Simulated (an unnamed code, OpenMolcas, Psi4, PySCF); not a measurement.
# What PBE and CCSD(T) cost for C2H3Al

C2H3Al (SMILES C#[C][AlH2]) has 6 atoms, and is taken here as neutral and with spin multiplicity 1. A run at the CCSD(T)/def2-TZVP level (117 basis functions) took 46 s in PySCF, on 1 thread of an Arm Neoverse V2.

Neighbour distances: Al–C 1.91 Å, C–C 1.21 Å, Al–H 1.58 Å, C–H 1.07 Å. Single points, computed with PySCF 2.14.0.

| Method | Basis | Energy (hartree) | Correlation energy (hartree) | HOMO–LUMO gap (eV) | Dipole (D) | Wall time | Hardware | Notes |
| --- | --- | --- | --- | --- | --- | --- | --- | --- |
| BLYP | def2-TZVP (117 functions) | −320.37962 | – | 4.17 | 0.59 | 15 s | 1 thread, Arm Neoverse V2 |  |
| PBE | def2-TZVP (117 functions) | −320.15364 | – | 4.21 | 0.60 | 15 s | 1 thread, Arm Neoverse V2 |  |
| TPSS | def2-TZVP (117 functions) | −320.44383 | – | 4.48 | 0.61 | 36 s | 1 thread, Arm Neoverse V2 |  |
| r²SCAN | def2-TZVP (117 functions) | −320.32313 | – | 4.76 | 0.65 | 36 s | 1 thread, Arm Neoverse V2 |  |
| HF | 3-21G (37 functions) | −317.57565 | – | 11.59 | 0.60 | 0.60 s | 1 thread, Arm Neoverse V2 |  |
| B3LYP | def2-TZVP (117 functions) | −320.43389 | – | 5.75 | 0.56 | 15 s | 1 thread, Arm Neoverse V2 |  |
| M06-2X | def2-TZVP (117 functions) | −320.34655 | – | 7.96 | 0.48 | 36 s | 1 thread, Arm Neoverse V2 |  |
| PBE0 | def2-TZVP (117 functions) | −320.18340 | – | 6.19 | 0.57 | 15 s | 1 thread, Arm Neoverse V2 |  |
| B2PLYP | def2-TZVP (117 functions) | −320.21770 | – | – | – | 18 s | 1 thread, Arm Neoverse V2 | 7 frozen orbitals |
| MP2 | def2-SVP (61 functions) | −319.51130 | −0.31152 | – | – | 3.9 s | 1 thread, Intel Xeon at 2.7 GHz | 7 frozen orbitals; also forces |
| G₀W₀@TPSSh | x2c-TZVPall (117 functions) | – | – | 10.15 | – | 21 s | 1 thread, AMD EPYC 9R14 (Zen 4) | sfX2C |
| CCSD(T) | def2-TZVP (117 functions) | −319.78719 | −0.41449 | – | – | 46 s | 1 thread, Arm Neoverse V2 | 7 frozen orbitals |

With matching settings and hardware, PBE0/def2-TZVP took about as long as PBE/def2-TZVP, B2PLYP/def2-TZVP about 1.2 times as long and CCSD(T)/def2-TZVP about 3.1 times as long. No ratio to PBE/def2-TZVP is drawn for MP2/def2-SVP or G₀W₀@TPSSh/x2c-TZVPall, since the runs differ in hardware and settings. The GW gap is that between quasiparticle levels.

The geometry is the same as above. Single points, run with the unnamed code. Settings: def2-TZVP (117 functions). Each one ran with 1 thread of an Arm Neoverse V2.

| Method | Energy (hartree) | Correlation energy (hartree) | HOMO–LUMO gap (eV) | Notes |
| --- | --- | --- | --- | --- |
| PBE | −320.15364 | – | 4.21 |  |
| r²SCAN | −320.32313 | – | 4.76 |  |
| HF | −319.37269 | – | 11.68 |  |
| B3LYP | −320.43389 | – | 5.75 |  |
| B2PLYP | −320.21770 | – | – | 7 frozen orbitals |
| MP2 | −319.74294 | −0.37024 | – | 7 frozen orbitals |
| RPA@PBE | −319.97830 | −0.63611 | – | 7 frozen orbitals |
| CCSD(T) | −319.78719 | −0.41449 | – | 7 frozen orbitals |

MP2 gives 89 % of the correlation energy of CCSD(T).

The geometry is the same as above. Single points, run with Psi4 1.11. Settings: def2-TZVP (117 functions).

| Method | Energy (hartree) | Correlation energy (hartree) | HOMO–LUMO gap (eV) | Dipole (D) | Hardware | Notes |
| --- | --- | --- | --- | --- | --- | --- |
| PBE | −320.15364 | – | 4.21 | 0.60 | 1 thread, AMD EPYC 7R43 (Zen 3) |  |
| r²SCAN | −320.32311 | – | 4.76 | 0.65 | 1 thread, Intel Xeon 6975P-C (Granite Rapids) | also forces |
| HF | −319.37269 | – | 11.68 | 0.59 | 1 thread, Intel Xeon 6975P-C (Granite Rapids) |  |
| HSE06 | −320.20592 | – | 5.41 | 0.57 | 1 thread, AMD EPYC 7R43 (Zen 3) |  |
| DSD-PBEP86 | −319.97891 | – | – | – | 1 thread, Intel Xeon 6975P-C (Granite Rapids) | 7 frozen orbitals; density fitting for correlation |
| MP2 | −319.74294 | −0.37024 | – | – | 1 thread, Intel Xeon 6975P-C (Granite Rapids) | 7 frozen orbitals |
| MP3 | −319.76266 | −0.38996 | – | – | 1 thread, Intel Xeon 6975P-C (Granite Rapids) | 7 frozen orbitals |
| CCSD(T) | −319.78719 | −0.41449 | – | – | 1 thread, Intel Xeon 6975P-C (Granite Rapids) | 7 frozen orbitals |

MP2 gives 89 % of the correlation energy of CCSD(T).

The geometry is the same as above. Single points, run with OpenMolcas 26.06. Settings: def2-TZVP (117 functions). Each one ran with 1 thread of an AMD EPYC 7R43 (Zen 3).

| Method | Energy (hartree) | Correlation energy (hartree) | HOMO–LUMO gap (eV) | Dipole (D) | Notes |
| --- | --- | --- | --- | --- | --- |
| PBE | −320.15364 | – | 4.21 | 0.60 | also forces |
| r²SCAN | −320.32312 | – | 4.76 | 0.65 | also forces |
| HF | −319.37269 | – | 11.68 | 0.59 | also forces |
| PBE0 | −320.18340 | – | 6.19 | 0.57 | also forces |
| B2PLYP | −320.21770 | – | – | – | 7 frozen orbitals |
| MP2 | −319.74294 | −0.37024 | – | – | 7 frozen orbitals |
| CCSD(T) | −319.78719 | −0.41449 | – | – | 7 frozen orbitals; Cholesky decomposition |

The CCSD(T)/def2-TZVP (PySCF) run was launched with `OMP_NUM_THREADS=1 python calc.py`.

Each time is the wall time of a single run on a shared host, where other jobs can slow it. Results belong to these settings; their convergence is not shown here.
